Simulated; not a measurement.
# The cost of calculations on Ca3H4O5

Ca3H4O5 has 12 atoms, and is taken here as neutral and with spin multiplicity 1. A run at the CCSD(T)/def2-SVP level (162 basis functions) needed 1.8 min, on 4 threads of an Arm Neoverse V2, building on an earlier run. Every run below took under five minutes.

Neighbour distances: Ca–Ca 3.17 to 3.29 Å, Ca–O 2.05 to 2.35 Å, O–H 0.96 Å. Single points, computed with an electronic-structure code. Settings: no search from other starts. Each run used 4 threads of an Arm Neoverse V2.

| Method | Basis | Energy (hartree) | Correlation energy (hartree) | HOMO–LUMO gap (eV) | Dipole (D) | Wall time | Notes |
| --- | --- | --- | --- | --- | --- | --- | --- |
| BLYP-D4 | def2-TZVP (287 functions) | −2411.89814 | – | 2.32 | – | 6.0 s | started from an earlier run |
| PBE-D4 | def2-TZVP (287 functions) | −2410.85532 | – | 2.42 | – | 5.0 s | started from an earlier run |
| r²SCAN-D4 | def2-TZVP (287 functions) | −2411.62580 | – | 3.23 | 9.01 | 13 s | started from an earlier run; also forces |
| HF | 6-31G (134 functions) | −2407.14312 | – | 9.30 | – | 1.6 s |  |
| PBE0-D4 | def2-TZVP (287 functions) | −2410.96852 | – | 4.44 | – | 10 s | started from an earlier run |
| r²SCAN0-D4 | def2-TZVP (287 functions) | −2411.54830 | – | 5.00 | – | 15 s | started from an earlier run |
| r²SCANh-D4 | def2-TZVP (287 functions) | −2411.59360 | – | 3.94 | – | 15 s | started from an earlier run |
| MP2 | def2-TZVP (287 functions) | −2409.36499 | −1.88298 | – | – | 11 s | 20 frozen orbitals; started from an earlier run |
| RPA@PBE | def2-TZVP (287 functions) | −2410.18655 | −2.82981 | – | – | 17 s | 20 frozen orbitals; started from an earlier run |
| CCSD(T) | def2-SVP (162 functions) | −2408.22142 | −1.43567 | – | – | 1.8 min | 20 frozen orbitals; started from an earlier run |

No ratio to PBE-D4/def2-TZVP is drawn for the higher levels, because of different settings or a start from an earlier run.

The CCSD(T)/def2-SVP run was launched with `dft run in.yaml --threads 4 --pin off --events-out ev --progress --plain --max-ram 4787MiB`.

Times are wall-clock times, each measured once on a host shared with other jobs, which makes it rough. The times of the program are those of a development build of December 2026. The results hold for the settings shown, and need not be converged.
